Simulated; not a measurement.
# TaTl at 3 levels of theory: results, times and hardware

The system is a crystal of composition TaTl. A run at the r²SCAN level (2 atoms, 7×7×7 k mesh) needed 3.2 s, on 2 threads of an Arm Neoverse V1.

Cell: 2 atoms, space group Pm-3m, edges of 3.622 Å, angles of 90°, 23.76 Å³ per atom. Single points with forces, stress and bands on a path, computed with an electronic-structure code. Settings: a 7×7×7 k mesh; no spin polarisation. Each one ran with 2 threads of an Arm Neoverse V1.

| Method | Basis | Gap (eV) | Pressure (GPa) | Wall time |
| --- | --- | --- | --- | --- |
| PBEsol | PAW, 420 eV | none | −17.8 | 1.5 s |
| revPBE | PAW, 420 eV | none | −11.9 | 1.5 s |
| r²SCAN | PAW, 500 eV | none | −16.4 | 3.2 s |

No ratio to PBEsol is drawn for r²SCAN, since the runs differ in settings.

The r²SCAN run was launched with `dft run input.yaml --threads 2 --pin off --max-ram 5632MiB --backend cpu --events-out ev --progress --plain --runs-dir out`.

Each time is the wall time of a single run on a shared host, where other jobs can slow it. The times of the program are those of a development build of December 2026. Results belong to these settings; their convergence is not shown here.
